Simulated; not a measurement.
# How long does CCSD(T) take for CH4OS?

CH4OS has 7 atoms, and is taken here as neutral and with spin multiplicity 1. A run at the CCSD(T)/def2-TZVPP level (160 basis functions) needed 26 s, on 2 threads of an Arm Neoverse V1.

Neighbour distances: C–O 1.30 Å, S–H 1.34 Å, O–H 0.97 Å, C–H 1.11 Å. No bond of normal length joins CH2O and H2S, which come within 2.38 Å. Single points, computed with an electronic-structure code. Settings: def2-TZVPP (160 functions). Each one ran with 2 threads of an Arm Neoverse V1.

| Method | Energy (hartree) | Correlation energy (hartree) | HOMO–LUMO gap (eV) | Wall time | Notes |
| --- | --- | --- | --- | --- | --- |
| PBE-D4 | −513.56669 | – | – | 1.3 s |  |
| r²SCAN-D4 | −513.77753 | – | – | 2.7 s |  |
| B3LYP-D4 | −513.90318 | – | – | 1.7 s |  |
| PBE0-D4 | −513.60153 | – | 4.93 | 1.7 s |  |
| ωB97M-V | −513.80515 | – | – | 5.5 s |  |
| CCSD(T) | −513.18886 | −0.63989 | – | 26 s | 7 frozen orbitals |

At the same numerical settings on the same kind of machine, r²SCAN-D4 took about 2.1 times as long as PBE-D4, ωB97M-V about 4.2 times and CCSD(T) about 20 times.

The CCSD(T) run was launched with `dft run in.yaml --threads 2 --pin off --events-out ev --progress --plain --max-ram 4352MiB`.

Times are wall-clock times, each measured once on a host shared with other jobs, which makes it rough. The times of the program are those of a development build of December 2026. Unless noted, its times include a search for a lower state from other starts. Results belong to these settings; their convergence is not shown here.
